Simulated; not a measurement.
# How long does CCSD(T) take for ReO3Cl?

ReO3Cl has 5 atoms, and is taken here as neutral and with spin multiplicity 1. A run at the CCSD(T)/def2-TZVPP level (191 basis functions) took 26 s, on 4 threads of an Intel Xeon Platinum 8259CL (Cascade Lake), building on an earlier run.

Neighbour distances: Re–Cl 2.26 Å, Re–O 1.72 Å. Single points, computed with an electronic-structure code. Settings: no search from other starts; core potential; started from an earlier run. Each one ran with 4 threads of an Intel Xeon Platinum 8259CL (Cascade Lake).

| Method | Basis | Energy (hartree) | Correlation energy (hartree) | HOMO–LUMO gap (eV) | Dipole (D) | Wall time | Notes |
| --- | --- | --- | --- | --- | --- | --- | --- |
| LDA | def2-TZVP (170 functions) | −761.29772 | – | 4.16 | – | 0.80 s |  |
| PBE-D4 | def2-TZVP (170 functions) | −764.12000 | – | 4.16 | – | 1.2 s |  |
| r²SCAN-D4 | def2-TZVP (170 functions) | −764.37143 | – | 4.52 | 1.78 | 2.9 s | also forces |
| B3LYP-D4 | def2-TZVP (170 functions) | −764.48335 | – | 5.95 | – | 1.6 s |  |
| HSE06-D4 | def2-TZVP (170 functions) | −764.01874 | – | 5.65 | – | 1.9 s |  |
| PBE0-D4 | def2-TZVP (170 functions) | −764.03540 | – | 6.43 | – | 1.9 s |  |
| B2PLYP | def2-TZVP (170 functions) | −764.04947 | – | – | – | 3.4 s | 8 frozen orbitals |
| MP2 | def2-TZVP (170 functions) | −763.23912 | −1.48531 | – | – | 1.9 s | 8 frozen orbitals |
| RPA@PBE | def2-TZVP (170 functions) | −763.66896 | −2.00832 | – | – | 3.0 s | 8 frozen orbitals |
| CCSD(T) | def2-TZVPP (191 functions) | −763.30934 | −1.54305 | – | – | 26 s | 8 frozen orbitals |

No ratio to PBE-D4/def2-TZVP is drawn for the higher levels, because of different settings or a start from an earlier run.

Neighbour distances at the start: Re–Cl 2.12 Å, Re–O 1.66 Å. Geometry optimisation, run with an electronic-structure code. Settings: def2-SVP (92 functions); core potential. PBE0 took 9.0 s on one NVIDIA H100 GPU and 1 thread of an AMD EPYC 7R13 (Zen 3). Result: energy −763.57161 hartree, dipole 1.63 D.

Another geometry was used too. Neighbour distances: Re–Cl 2.25 Å, Re–O 1.69 Å. Single points, computed with an electronic-structure code. Settings: core potential.

| Method | Basis | Energy (hartree) | Correlation energy (hartree) | Wall time | Hardware | Notes |
| --- | --- | --- | --- | --- | --- | --- |
| PBE | def2-TZVP (170 functions) | −764.11229 | – | 6.0 s | 1 thread, AMD EPYC 7R13 (Zen 3) | unrestricted |
| HF | def2-TZVP (170 functions) | −761.76360 | – | 7.0 s | 1 × NVIDIA H100 + 1 thread, AMD EPYC 7R13 (Zen 3) | unrestricted |
| CCSD(T) | def2-TZVPP (191 functions) | −763.06587 | −1.28929 | 4.4 s | 1 × NVIDIA H100 + 1 thread, AMD EPYC 7R13 (Zen 3) | 12 frozen orbitals |

No ratio to PBE/def2-TZVP is drawn for CCSD(T)/def2-TZVPP, since the runs differ in hardware and settings.

The CCSD(T)/def2-TZVPP (CPU) run was launched with `dft run in.yaml --threads 4 --pin off --events-out ev --progress --plain --max-ram 3916MiB`.

Times are wall-clock times, each measured once on a host shared with other jobs, which makes it rough. Other jobs may have used the GPU too. The program was a development build of December 2026, and later builds may differ in speed. Unless noted, its times include a search for a lower state from other starts. Results belong to these settings; their convergence is not shown here.
